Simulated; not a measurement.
How long does r²SCAN take for Ca2TaO4?

The system is a crystal of composition Ca2TaO4. A run at the r²SCAN level (14 atoms, 6×4×10 k mesh) finished in 2.0 min, on 1 thread of an Intel Xeon at 2.7 GHz. Every run below took under five minutes.

Cell: 14 atoms, space group Pbam, edges of 5.784, 9.813 and 3.200 Å, angles of 90°, 12.97 Å³ per atom. Single points with forces and stress, run with an electronic-structure code. Settings: a 6×4×10 k mesh; no spin polarisation. Each one ran with 1 thread of an Intel Xeon at 2.7 GHz.

Method  Basis        Gap (eV)  Pressure (GPa)  Largest force (eV/Å)  Wall time  Notes
PBE     PAW, 420 eV  none      0.0             0.003                 3.9 min    also bands on a path, DOS and populations
r²SCAN  PAW, 500 eV  none      −3.6            0.339                 2.0 min

No cost ratio is given, since the runs differ in settings.

The r²SCAN run was launched with:
    dft run input.yaml --threads 1 --pin off --max-ram 2560MiB --backend cpu --events-out ev --progress --plain --runs-dir out

Each time is the wall time of a single run on a shared host, where other jobs can slow it. The program was a development build of December 2026, and later builds may differ in speed. Results belong to these settings; their convergence is not shown here.
